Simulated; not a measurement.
# What PBEsol and r²SCAN cost for K2PtCl4

The system is a crystal of composition K2PtCl4. A relaxation of cell and atoms at the r²SCAN+rVV10 level (7 atoms, 4×6×4 k mesh) finished in 5.7 min, on 4 threads of an Intel Xeon Platinum 8175M (Skylake). Every run below took under ten minutes.

Starting cell: 7 atoms, space group Pm, edges of 7.799, 4.461 and 6.140 Å, angles of 90°, 104.5° and 90°, 29.55 Å³ per atom. Relaxation of cell and atoms, computed with an electronic-structure code. Settings: plane waves to 500 eV with PAW; a 4×6×4 k mesh; no spin polarisation. r²SCAN+rVV10 took 5.7 min on 4 threads of an Intel Xeon Platinum 8175M (Skylake). Result: relaxed volume 28.64 Å³/atom, gap 0.25 eV.

Starting cell: 7 atoms, space group Pm, edges of 6.843, 4.064 and 7.337 Å, angles of 90°, 90.3° and 90°, 29.15 Å³ per atom. Relaxation of cell and atoms, computed with an electronic-structure code. Settings: plane waves to 420 eV with PAW; a 4×6×4 k mesh; no spin polarisation. PBEsol took 5.5 min on 4 threads of an Intel Xeon Platinum 8175M (Skylake). Result: relaxed volume 29.55 Å³/atom, gap 0.13 eV.

The r²SCAN+rVV10 run was launched with `dft run input.yaml --threads 4 --pin off --max-ram 4608MiB --backend cpu --events-out ev --progress --plain --runs-dir out`.

Times are wall-clock times, each measured once on a shared host, where other jobs can slow it. The program was a development build of December 2026, and later builds may differ in speed. Gaps are read on the k mesh, which can miss the band edges. The results hold for the settings shown, and need not be converged.
